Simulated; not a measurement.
# The cost of calculations on CH2AgBrGe

CH2AgBrGe has 6 atoms, and is taken here as neutral and with spin multiplicity 1. A run at the r²SCAN-D4/def2-SVP level (119 basis functions) finished in 3.3 s, on 2 threads of an Arm Neoverse V1.

Neighbour distances include: Ag–Br 2.55 Å, Ag–Ge 3.12 Å, Ge–Br 2.54 Å, Ag–C 2.02 Å. Single points, computed with an electronic-structure code. Each run used 2 threads of an Arm Neoverse V1.
- r²SCAN-D4 (def2-SVP, 119 functions; no search from other starts; core potential): 3.3 s; energy −4836.78111 hartree
- HF (STO-3G, 70 functions): 1.9 s; energy −9781.52283 hartree

No cost ratio is given, since the runs differ in settings.

The r²SCAN-D4/def2-SVP run was launched with `dft run input.yaml --threads 2 --pin off --max-ram 4350MiB --events-out events.jsonl --progress --plain --runs-dir runs`.

Times are wall-clock times, each measured once on a host shared with other jobs, which makes it rough. The program was a development build of December 2026, and later builds may differ in speed. Unless noted, its times include a search for a lower state from other starts. The results hold for the settings shown, and need not be converged.
